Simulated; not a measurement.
BSiPH: results and run times by method

BSiPH has 4 atoms, and is taken here with a charge of +1 and with spin multiplicity 3, which need not be its ground state. A run at the CCSDT(Q)/cc-pVTZ level (112 basis functions) finished in 48 s, on one NVIDIA H100 GPU and 2 threads of an AMD EPYC 7R13 (Zen 3). Every run below took under a minute.

Neighbour distances: Si–P 2.10 Å, B–Si 1.81 Å, B–H 1.18 Å. Single points, computed with an electronic-structure code.

Method            Basis                    Energy (hartree)  Correlation energy (hartree)  Wall time  Hardware                                            Notes
PBE               cc-pVTZ (112 functions)  −655.51414        –                             11 s       1 × NVIDIA H100 + 2 threads, AMD EPYC 7R13 (Zen 3)  unrestricted
B97M-V            cc-pVTZ (112 functions)  −655.71240        –                             8.5 s      1 × NVIDIA H100 + 2 threads, AMD EPYC 7R13 (Zen 3)  unrestricted
r²SCAN            cc-pVTZ (112 functions)  −655.79035        –                             4.1 s      1 × NVIDIA H100 + 2 threads, AMD EPYC 7R13 (Zen 3)  unrestricted
HF                cc-pVTZ (112 functions)  −654.56348        –                             11 s       1 thread, AMD EPYC 7R13 (Zen 3)                     unrestricted
B3LYP             cc-pVTZ (112 functions)  −655.89734        –                             3.7 s      1 × NVIDIA H100 + 2 threads, AMD EPYC 7R13 (Zen 3)  unrestricted
PBE0              cc-pVTZ (112 functions)  −655.56749        –                             4.3 s      1 × NVIDIA H100 + 2 threads, AMD EPYC 7R13 (Zen 3)  unrestricted
ωB97M-V           cc-pVTZ (112 functions)  −655.79543        –                             6.5 s      1 × NVIDIA H100 + 2 threads, AMD EPYC 7R13 (Zen 3)  unrestricted
B2PLYP            cc-pVTZ (112 functions)  −655.58382        –                             4.4 s      1 × NVIDIA H100 + 2 threads, AMD EPYC 7R13 (Zen 3)  11 frozen orbitals; unrestricted
RPA@PBE           cc-pVTZ (112 functions)  −655.05382        −0.54767                      6.5 s      1 × NVIDIA H100 + 2 threads, AMD EPYC 7R13 (Zen 3)  11 frozen orbitals; unrestricted
SC-NEVPT2(10,10)  cc-pVDZ (55 functions)   −654.76406        –                             17 s       1 thread, Intel Xeon 6975P-C (Granite Rapids)       frozen core; restricted open-shell
CCSD(T)           cc-pVTZ (112 functions)  −654.87690        −0.31340                      20 s       1 × NVIDIA H100 + 2 threads, AMD EPYC 7R13 (Zen 3)  11 frozen orbitals; unrestricted
CCSDT(Q)          cc-pVTZ (112 functions)  −654.89126        −0.35472                      48 s       1 × NVIDIA H100 + 2 threads, AMD EPYC 7R13 (Zen 3)  11 frozen orbitals; restricted open-shell

No ratio to PBE/cc-pVTZ is drawn for the higher levels, because of different hardware or settings or searches for a lower state. ⟨S²⟩ of the unrestricted determinant reaches 2.75, against 2.00 for a pure spin state. The T1 diagnostic reaches 0.061, so coupled cluster is less dependable here than usual.

The CCSDT(Q)/cc-pVTZ run was launched with:
    dft run in.yaml --threads 2 --pin off --events-out ev --progress --plain --max-ram 24576MiB --backend cuda --devices 0, --max-vram 18GiB

Each time is the wall time of a single run on a host shared with other jobs, which makes it rough. Other jobs may have used the GPU too. The times of the program are those of a development build of December 2026. Unless noted, its times include a search for a lower state from other starts. The results hold for the settings shown, and need not be converged.
